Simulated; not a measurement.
# How long does CCSD(T) take for ZnBSiCl?

ZnBSiCl (SMILES Cl[B]1[Si][Zn]1) has 4 atoms, and is taken here as neutral and with spin multiplicity 1. A run at the CCSD(T)/def2-TZVP level (153 basis functions) finished in 3.2 min, on 1 thread of an AMD EPYC (Zen 3). Every run below took under five minutes.

Neighbour distances: Zn–Si 2.26 Å, Zn–B 2.18 Å, B–Cl 1.73 Å, B–Si 1.88 Å. Single points, computed with an electronic-structure code. Each run used 1 thread of an AMD EPYC (Zen 3).
- PBE0 (def2-TZVPD, 177 functions; also forces): 33 s; energy −2553.36323 hartree, HOMO–LUMO gap 2.43 eV, dipole 2.82 D
- CCSD(T) (def2-TZVP, 153 functions; 16 frozen orbitals): 3.2 min; energy −2551.91636 hartree, correlation energy −1.04966 hartree

No ratio is drawn from the two times, since the runs differ in settings.

Another geometry was used too. Neighbour distances: Zn–Si 2.36 Å, Zn–B 2.22 Å, B–Cl 1.73 Å, B–Si 1.84 Å. Single point, computed with an electronic-structure code. Settings: def2-SVP (81 functions); no search from other starts. r²SCAN-D4 took 5.7 s on 1 thread of an AMD EPYC (Zen 3). Result: energy −2553.29020 hartree.

The CCSD(T)/def2-TZVP run was launched with `dft run input.yaml --threads 1 --pin off --max-ram 2610MiB --events-out events.jsonl --progress --plain --runs-dir runs`.

Times are wall-clock times, each measured once on a shared host, where other jobs can slow it. The program was a development build of December 2026, and later builds may differ in speed. Unless noted, its times include a search for a lower state from other starts. The results hold for the settings shown, and need not be converged.
